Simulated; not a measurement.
# C2H2SiZn2: results and run times by method

C2H2SiZn2 has 7 atoms, and is taken here as neutral and with spin multiplicity 1. A run at the CCSD(T)/def2-SVP level (118 basis functions) took 31 s, on 2 threads of an Arm Neoverse V2. Every run below took under a minute.

Neighbour distances include: Zn–Zn 2.39 Å, Zn–Si 2.43 Å, Zn–C 2.11 Å, Si–C 1.83 Å. Single points, computed with an electronic-structure code. Each run used 2 threads of an Arm Neoverse V2.
- MP2 (def2-TZVPP, 260 functions; 17 frozen orbitals): 14 s; energy −3923.44715 hartree, correlation energy −2.10722 hartree
- CCSD(T) (def2-SVP, 118 functions; 17 frozen orbitals): 31 s; energy −3921.77721 hartree, correlation energy −1.11490 hartree

No ratio is drawn from the two times, since the runs differ in settings.

Another geometry was used too. Neighbour distances include: Zn–Zn 2.61 Å, Zn–Si 2.40 Å, Zn–C 2.37 Å, Si–C 1.85 Å. Single point, computed with an electronic-structure code. Settings: def2-SVP (118 functions); no search from other starts. r²SCAN-D4 took 2.7 s on 2 threads of an Arm Neoverse V2. Result: energy −3924.82385 hartree.

The CCSD(T)/def2-SVP run was launched with `dft run input.yaml --threads 2 --pin off --max-ram 4350MiB --events-out events.jsonl --progress --plain --runs-dir runs`.

Each time is the wall time of a single run on a host shared with other jobs, which makes it rough. The program was a development build of December 2026, and later builds may differ in speed. Unless noted, its times include a search for a lower state from other starts. The results hold for the settings shown, and need not be converged.
